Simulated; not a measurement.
Timings for BGeH3SClF: BLYP, CCSD(T) and more

BGeH3SClF (SMILES [F][GeH]([SH])[BH]Cl) has 8 atoms, and is taken here as neutral and with spin multiplicity 1. A run at the CCSD(T)/def2-TZVPP level (236 basis functions) took 3.0 min, on 4 threads of an Arm Neoverse V2.

Neighbour distances include: Ge–S 2.21 Å, Ge–F 1.75 Å, B–Ge 2.07 Å, B–Cl 1.72 Å. Single points, computed with an electronic-structure code. Each run used 4 threads of an Arm Neoverse V2.

Method      Basis                       Energy (hartree)  Correlation energy (hartree)  HOMO–LUMO gap (eV)  Dipole (D)  Wall time  Notes
BLYP-D4     def2-TZVPP (236 functions)  −3062.10275       –                             2.94                –           1.9 s
revPBE-D4   def2-TZVPP (236 functions)  −3061.71899       –                             2.99                –           1.9 s
B97M-V      def2-TZVPP (236 functions)  −3061.42847       –                             3.55                –           10 s
r²SCAN-D4   def2-TZVPP (236 functions)  −3061.93853       –                             3.48                2.13        5.5 s      also forces
HSE06-D4    def2-TZVPP (236 functions)  −3061.36211       –                             4.32                –           3.9 s
PBE0-D4     def2-TZVPP (236 functions)  −3061.38286       –                             5.11                –           3.4 s
r²SCANh-D4  def2-TZVPP (236 functions)  −3061.92121       –                             4.26                –           6.5 s
B2PLYP      def2-TZVPP (236 functions)  −3061.35674       –                             –                   –           6.0 s      21 frozen orbitals
MP2         def2-QZVPP (433 functions)  −3059.80253       −1.29164                      –                   –           19 s       21 frozen orbitals
RPA@PBE     def2-TZVPP (236 functions)  −3059.91040       −1.55145                      –                   –           4.9 s      21 frozen orbitals
CCSD(T)     def2-TZVPP (236 functions)  −3059.48525       −1.04592                      –                   –           3.0 min    21 frozen orbitals

With matching settings and hardware, B2PLYP/def2-TZVPP took about 3.1 times as long as BLYP-D4/def2-TZVPP, RPA@PBE/def2-TZVPP about 2.5 times and CCSD(T)/def2-TZVPP about 91 times. No ratio to BLYP-D4/def2-TZVPP is drawn for r²SCAN-D4/def2-TZVPP or MP2/def2-QZVPP, since the runs differ in settings.

The CCSD(T)/def2-TZVPP run was launched with:
    dft run in.yaml --threads 4 --pin off --events-out ev --progress --plain --max-ram 10444MiB

Times are wall-clock times, each measured once on a host shared with other jobs, which makes it rough. The program was a development build of December 2026, and later builds may differ in speed. Unless noted, its times include a search for a lower state from other starts. Results belong to these settings; their convergence is not shown here.
